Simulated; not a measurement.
# C3H5ClO: results and run times by method

C3H5ClO (SMILES CC(Cl)=CO) has 10 atoms, and is taken here as neutral and with spin multiplicity 1. A run at the CCSD(T)/def2-TZVPP level (236 basis functions) took 70 s, on 4 threads of an Intel Xeon Platinum 8259CL (Cascade Lake).

Neighbour distances include: C–Cl 1.74 Å, C–O 1.35 Å, C–C 1.33 to 1.49 Å, O–H 0.96 Å. Single points, computed with an electronic-structure code. Each run used 4 threads of an Intel Xeon Platinum 8259CL (Cascade Lake).

| Method | Basis | Energy (hartree) | Correlation energy (hartree) | HOMO–LUMO gap (eV) | Dipole (D) | Wall time | Notes |
| --- | --- | --- | --- | --- | --- | --- | --- |
| LDA | def2-TZVPP (236 functions) | −649.70765 | – | 4.76 | – | 1.1 s |  |
| BLYP-D4 | def2-TZVPP (236 functions) | −652.76585 | – | 4.80 | – | 1.8 s |  |
| B97M-V | def2-TZVPP (236 functions) | −652.68123 | – | 5.38 | – | 6.0 s |  |
| r²SCAN-D4 | def2-TZVPP (236 functions) | −652.68360 | – | 5.25 | 2.19 | 3.5 s | also forces |
| HSE06-D4 | def2-TZVPP (236 functions) | −652.43499 | – | 6.23 | – | 2.6 s |  |
| PBE0-D4 | def2-TZVPP (236 functions) | −652.45334 | – | 7.01 | – | 2.3 s |  |
| r²SCAN0-D4 | def2-TZVPP (236 functions) | −652.65581 | – | 7.28 | – | 3.5 s |  |
| B2PLYP | def2-TZVPP (236 functions) | −652.53313 | – | – | – | 4.6 s | 9 frozen orbitals |
| MP2 | def2-QZVPP (448 functions) | −651.95633 | −0.99595 | – | – | 19 s | 9 frozen orbitals |
| RPA@PBE | def2-TZVPP (236 functions) | −652.36933 | −1.48518 | – | – | 3.8 s | 9 frozen orbitals |
| CCSD(T) | def2-TZVPP (236 functions) | −651.94428 | −1.00546 | – | – | 70 s | 9 frozen orbitals |

With matching settings and hardware, B2PLYP/def2-TZVPP took about 4.0 times as long as LDA/def2-TZVPP, RPA@PBE/def2-TZVPP about 3.3 times and CCSD(T)/def2-TZVPP about 60 times. No ratio to LDA/def2-TZVPP is drawn for r²SCAN-D4/def2-TZVPP or MP2/def2-QZVPP, since the runs differ in settings.

Times are wall-clock times, each measured once on a shared host, where other jobs can slow it. The times of the program are those of a development build of December 2026. Unless noted, its times include a search for a lower state from other starts. Results belong to these settings; their convergence is not shown here.
